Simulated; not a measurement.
# CH2ClSi: results and run times by method

CH2ClSi (SMILES [CH+]=[SiH]Cl) has 5 atoms, and is taken here with a charge of +1 and with spin multiplicity 3, which need not be its ground state. A run at the CCSD(T)/def2-TZVPP level (143 basis functions) needed 25 s, on 2 threads of an Arm Neoverse V2.

Neighbour distances: Si–Cl 1.96 Å, Si–C 1.76 Å, Si–H 1.47 Å, C–H 1.08 Å. Single point, computed with an electronic-structure code. Settings: def2-TZVPP (143 functions); unrestricted. CCSD(T) (11 frozen orbitals) took 25 s on 2 threads of an Arm Neoverse V2. Result: energy −787.61435 hartree, correlation energy −0.44054 hartree.

Another geometry was used too. Neighbour distances: Si–Cl 2.00 Å, Si–C 1.72 Å, Si–H 1.47 Å, C–H 1.09 Å. Single point, computed with an electronic-structure code. Settings: def2-SVP (60 functions); unrestricted; no search from other starts. r²SCAN-D4 took 1.0 s on 2 threads of an Arm Neoverse V2. Result: energy −788.24708 hartree.

The CCSD(T)/def2-TZVPP run was launched with `dft run input.yaml --threads 2 --pin off --max-ram 4350MiB --events-out events.jsonl --progress --plain --runs-dir runs`.

Each time is the wall time of a single run on a shared host, where other jobs can slow it. The times of the program are those of a development build of December 2026. Unless noted, its times include a search for a lower state from other starts. The results hold for the settings shown, and need not be converged.
